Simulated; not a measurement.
# The cost of calculations on GeSiH2OF

GeSiH2OF (SMILES O[SiH][Ge][F]) has 6 atoms, and is taken here as neutral and with spin multiplicity 2. A run at the r²SCAN-D4/def2-SVP level (88 basis functions) needed 3.6 s, on 2 threads of an Intel Xeon at 2.5 GHz (Skylake/Cascade Lake). Every run below took under ten seconds.

Neighbour distances include: Ge–Si 2.33 Å, Ge–F 1.86 Å, Si–O 1.64 Å, Si–H 1.48 Å. Single points, computed with an electronic-structure code. Settings: unrestricted. Each run used 2 threads of an Intel Xeon at 2.5 GHz (Skylake/Cascade Lake).
- r²SCAN-D4 (def2-SVP, 88 functions; no search from other starts): 3.6 s; energy −2542.17693 hartree
- HF (STO-3G, 39 functions): 1.8 s; energy −2510.30213 hartree

No cost ratio is given, since the runs differ in settings.

The r²SCAN-D4/def2-SVP run was launched with `dft run input.yaml --threads 2 --pin off --max-ram 4350MiB --events-out events.jsonl --progress --plain --runs-dir runs`.

Times are wall-clock times, each measured once on a host shared with other jobs, which makes it rough. The times of the program are those of a development build of December 2026. Unless noted, its times include a search for a lower state from other starts. The results hold for the settings shown, and need not be converged.
